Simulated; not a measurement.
C3H9NO: results and run times by method

C3H9NO (SMILES CN(C)CO) has 14 atoms, and is taken here as neutral and with spin multiplicity 1. A run at the CCSD(T)/def2-TZVPP level (281 basis functions) needed 2.9 min, on 4 threads of an Intel Xeon Platinum 8259CL (Cascade Lake). Every run below took under five minutes.

Neighbour distances: C–O 1.40 Å, C–N 1.44 to 1.45 Å, O–H 0.96 Å, C–H 1.09 to 1.10 Å. Single points, computed with an electronic-structure code. Each one ran with 4 threads of an Intel Xeon Platinum 8259CL (Cascade Lake).

Method      Basis                       Energy (hartree)  Correlation energy (hartree)  HOMO–LUMO gap (eV)  Dipole (D)  Wall time  Notes
LDA         def2-TZVPP (281 functions)  −247.67639        –                             5.46                –           1.5 s
BLYP-D4     def2-TZVPP (281 functions)  −249.70867        –                             5.43                –           2.3 s
B97M-V      def2-TZVPP (281 functions)  −249.76096        –                             6.12                –           9.0 s
r²SCAN-D4   def2-TZVPP (281 functions)  −249.65062        –                             6.50                1.52        4.5 s      also forces
HSE06-D4    def2-TZVPP (281 functions)  −249.49573        –                             6.94                –           3.4 s
PBE0-D4     def2-TZVPP (281 functions)  −249.51011        –                             7.71                –           4.7 s
r²SCANh-D4  def2-TZVPP (281 functions)  −249.63927        –                             7.26                –           6.5 s
PBE-QIDH    def2-TZVPP (281 functions)  −249.47040        –                             –                   –           6.5 s      5 frozen orbitals
MP2         def2-QZVPP (555 functions)  −249.29672        −1.05104                      –                   –           35 s       5 frozen orbitals
RPA@PBE     def2-TZVPP (281 functions)  −249.77980        −1.59893                      –                   –           6.0 s      5 frozen orbitals
CCSD(T)     def2-TZVPP (281 functions)  −249.29839        −1.06475                      –                   –           2.9 min    5 frozen orbitals

At the same numerical settings on the same kind of machine, PBE-QIDH/def2-TZVPP took about 4.3 times as long as LDA/def2-TZVPP, RPA@PBE/def2-TZVPP about 4.0 times and CCSD(T)/def2-TZVPP about 120 times. No ratio to LDA/def2-TZVPP is drawn for r²SCAN-D4/def2-TZVPP or MP2/def2-QZVPP, since the runs differ in settings.

The CCSD(T)/def2-TZVPP run was launched with:
    dft run in.yaml --threads 4 --pin off --events-out ev --progress --plain --max-ram 10444MiB

Each time is the wall time of a single run on a host shared with other jobs, which makes it rough. The times of the program are those of a development build of December 2026. Unless noted, its times include a search for a lower state from other starts. Results belong to these settings; their convergence is not shown here.
